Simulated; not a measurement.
# The cost of calculations on CH5GeO

CH5GeO has 8 atoms, and is taken here with a charge of +1 and with spin multiplicity 1. A run at the CCSD(T)/def2-TZVPP level (180 basis functions) took 90 s, on 2 threads of an Arm Neoverse V1. Every run below took under five minutes.

Neighbour distances include: Ge–O 1.97 Å, C–O 1.47 Å, Ge–H 1.59 Å, O–H 0.97 Å. Single points, run with an electronic-structure code. Settings: def2-TZVPP (180 functions). Each run used 2 threads of an Arm Neoverse V1.
- PBE-D4: 2.6 s; energy −2192.64407 hartree
- r²SCAN-D4: 5.5 s; energy −2193.01562 hartree
- B3LYP-D4: 3.7 s; energy −2193.15706 hartree
- PBE0-D4: 3.8 s; energy −2192.70197 hartree, HOMO–LUMO gap 4.86 eV
- ωB97M-V: 12 s; energy −2192.92955 hartree
- CCSD(T) (11 frozen orbitals): 90 s; energy −2191.47849 hartree, correlation energy −0.68477 hartree

On like hardware and at like settings, r²SCAN-D4 took about 2.1 times as long as PBE-D4, ωB97M-V about 4.4 times and CCSD(T) about 34 times.

The CCSD(T) run was launched with `dft run in.yaml --threads 2 --pin off --events-out ev --progress --plain --max-ram 4352MiB`.

Each time is the wall time of a single run on a host shared with other jobs, which makes it rough. The times of the program are those of a development build of December 2026. Unless noted, its times include a search for a lower state from other starts. Results belong to these settings; their convergence is not shown here.
